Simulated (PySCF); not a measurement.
# How long does B3LYP take for CH7AlAsN?

CH7AlAsN (SMILES C=[N][AlH2-][AsH3+]) has 11 atoms, and is taken here as neutral and with spin multiplicity 1. An NMR calculation at the B3LYP/pcSseg-2 level (276 basis functions) needed 27 s in PySCF, on 1 thread of an Arm Neoverse V2.

Neighbour distances include: Al–As 2.72 Å, Al–N 1.78 Å, C–N 1.25 Å, As–H 1.51 to 1.52 Å. NMR calculations, run with PySCF 2.14.0 (with in-house routines). Settings: pcSseg-2 (276 functions); density fitting. Each run used 1 thread of an Arm Neoverse V2.
- BP86: 38 s; mean C shielding 11.4 ppm, mean H shielding 25.64 ppm, HOMO–LUMO gap 3.17 eV
- PBE: 37 s; mean C shielding 10.8 ppm, mean H shielding 25.57 ppm, HOMO–LUMO gap 3.14 eV
- B3LYP: 27 s; mean C shielding 12.5 ppm, mean H shielding 25.95 ppm, HOMO–LUMO gap 5.05 eV
- BHandHLYP: 36 s; mean C shielding 18.8 ppm, mean H shielding 26.12 ppm, HOMO–LUMO gap 7.71 eV
- PBE0: 31 s; mean C shielding 15.3 ppm, mean H shielding 25.73 ppm, HOMO–LUMO gap 5.48 eV

At the same numerical settings on the same kind of machine, PBE0 took about 0.82 times as long as PBE. A ratio under one can come from fewer iterations or a quieter host.

Each time is the wall time of a single run on a shared host, where other jobs can slow it. Results belong to these settings; their convergence is not shown here.
